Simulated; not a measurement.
# GaPNH4F at 2 levels of theory: results, times and hardware

GaPNH4F (SMILES [F][GaH-]1[NH2+][PH]1) has 8 atoms, and is taken here as neutral and with spin multiplicity 1. A run at the CCSD(T)/def2-SVP level (98 basis functions) took 5.4 s, on 2 threads of an Arm Neoverse V2. Every run below took under ten seconds.

Neighbour distances include: Ga–P 2.33 Å, Ga–F 1.77 Å, Ga–N 2.08 Å, P–N 1.87 Å. Single points, computed with an electronic-structure code. Hardware for each run: 2 threads of an Arm Neoverse V2.

| Method | Basis | Energy (hartree) | Correlation energy (hartree) | Wall time | Notes |
| --- | --- | --- | --- | --- | --- |
| MP2 | def2-TZVPP (208 functions) | −2421.18499 | −0.85244 | 3.6 s | 16 frozen orbitals |
| CCSD(T) | def2-SVP (98 functions) | −2420.50768 | −0.73818 | 5.4 s | 16 frozen orbitals |

No ratio is drawn from the two times, since the runs differ in settings.

The CCSD(T)/def2-SVP run was launched with `dft run input.yaml --threads 2 --pin off --max-ram 4350MiB --events-out events.jsonl --progress --plain --runs-dir runs`.

Each time is the wall time of a single run on a shared host, where other jobs can slow it. The times of the program are those of a development build of December 2026. Unless noted, its times include a search for a lower state from other starts. The results hold for the settings shown, and need not be converged.
